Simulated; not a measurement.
# C5H9BSSi: results and run times by method

C5H9BSSi has 17 atoms, and is taken here as neutral and with spin multiplicity 1. A run at the r²SCAN-D4/def2-SVP level (165 basis functions) took 1.1 s, on 4 threads of an AMD EPYC 9R45 (Zen 5).

Neighbour distances include: C–S 1.78 Å, B–S 1.85 Å, Si–C 1.88 to 1.91 Å, C–C 1.35 to 1.48 Å. Single points, run with an electronic-structure code. Hardware for each run: 4 threads of an AMD EPYC 9R45 (Zen 5).

| Method | Basis | Energy (hartree) | Wall time | Notes |
| --- | --- | --- | --- | --- |
| r²SCAN-D4 | def2-SVP (165 functions) | −907.87626 | 1.1 s | no search from other starts |
| HF | STO-3G (57 functions) | −895.36848 | 0.18 s |  |

No ratio is drawn from the two times, since the runs differ in settings.

The r²SCAN-D4/def2-SVP run was launched with `dft run input.yaml --threads 4 --pin off --max-ram 7830MiB --events-out events.jsonl --progress --plain --runs-dir runs`.

Times are wall-clock times, each measured once on a shared host, where other jobs can slow it. The times of the program are those of a development build of December 2026. Unless noted, its times include a search for a lower state from other starts. The results hold for the settings shown, and need not be converged.
